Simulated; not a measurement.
# AlN2H3S: results and run times by method

AlN2H3S (SMILES S=[N+]1[NH][AlH2-]1) has 7 atoms, and is taken here as neutral and with spin multiplicity 1. A run at the r²SCAN-D4/def2-SVP level (79 basis functions) finished in 1.1 s, on 2 threads of an Arm Neoverse V2. Every run below took under ten seconds.

Neighbour distances include: N–S 1.58 Å, Al–N 1.87 to 1.95 Å, N–N 1.32 Å, Al–H 1.53 Å. Single points, run with an electronic-structure code. Hardware for each run: 2 threads of an Arm Neoverse V2.
- r²SCAN-D4 (def2-SVP, 79 functions; no search from other starts): 1.1 s; energy −751.49240 hartree
- HF (STO-3G, 31 functions): 0.08 s; energy −741.36905 hartree

No cost ratio is given, since the runs differ in settings.

The r²SCAN-D4/def2-SVP run was launched with `dft run input.yaml --threads 2 --pin off --max-ram 4350MiB --events-out events.jsonl --progress --plain --runs-dir runs`.

Each time is the wall time of a single run on a host shared with other jobs, which makes it rough. The times of the program are those of a development build of December 2026. Unless noted, its times include a search for a lower state from other starts. The results hold for the settings shown, and need not be converged.
